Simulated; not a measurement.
# Timings for SiH3S3F: wPBEh and PBE0

SiH3S3F has 8 atoms, and is taken here with a charge of +1 and with spin multiplicity 2. A run at the PBE0/def2-TZVPD level (248 basis functions) finished in 35 s, on 2 threads of an Arm Neoverse V1. Every run below took under five minutes.

Neighbour distances: Si–S 2.12 to 2.13 Å, Si–F 1.62 Å, S–H 1.35 Å. Single point, computed with an electronic-structure code. Settings: def2-TZVPD (248 functions); unrestricted. PBE0 took 35 s on 2 threads of an Arm Neoverse V1. Result: energy −1584.99345 hartree.

Another geometry was used too. Neighbour distances: Si–S 2.11 Å, Si–F 1.59 Å, S–H 1.35 Å. Single point with forces, computed with an electronic-structure code. Settings: cc-pVTZ (208 functions); restricted open-shell; density fitting. wPBEh took 60 s on 4 threads of an Arm Neoverse V2. Result: energy −1585.06767 hartree.

The PBE0/def2-TZVPD run was launched with `dft run input.yaml --threads 2 --pin off --max-ram 5220MiB --events-out events.jsonl --progress --plain --runs-dir runs`.

Each time is the wall time of a single run on a shared host, where other jobs can slow it. The times of the program are those of a development build of December 2026. Unless noted, its times include a search for a lower state from other starts. The results hold for the settings shown, and need not be converged.
